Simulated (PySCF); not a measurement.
# Timings for B2N2H7F: LC-ωPBE, PBE0 and more

B2N2H7F (SMILES F[BH-]1[NH2+][BH2-][NH2+]1) has 12 atoms, and is taken here as neutral and with spin multiplicity 1. An NMR calculation at the PBE0/pcSseg-2 level (278 basis functions) finished in 29 s in PySCF, on 1 thread of an Arm Neoverse V1. Every run below took under a minute.

Neighbour distances: B–F 1.38 Å, B–N 1.59 to 1.60 Å, N–H 1.02 Å, B–H 1.22 Å. NMR calculations, computed with PySCF 2.14.0 (with in-house routines). Settings: pcSseg-2 (278 functions); density fitting. Each run used 1 thread of an Arm Neoverse V1.
- LC-ωPBE: 58 s; mean H shielding 28.96 ppm, HOMO–LUMO gap 13.04 eV
- PBE0: 29 s; mean H shielding 28.85 ppm, HOMO–LUMO gap 8.41 eV
- mPW1PW91: 29 s; mean H shielding 28.91 ppm, HOMO–LUMO gap 8.43 eV

Times are wall-clock times, each measured once on a shared host, where other jobs can slow it. Results belong to these settings; their convergence is not shown here.
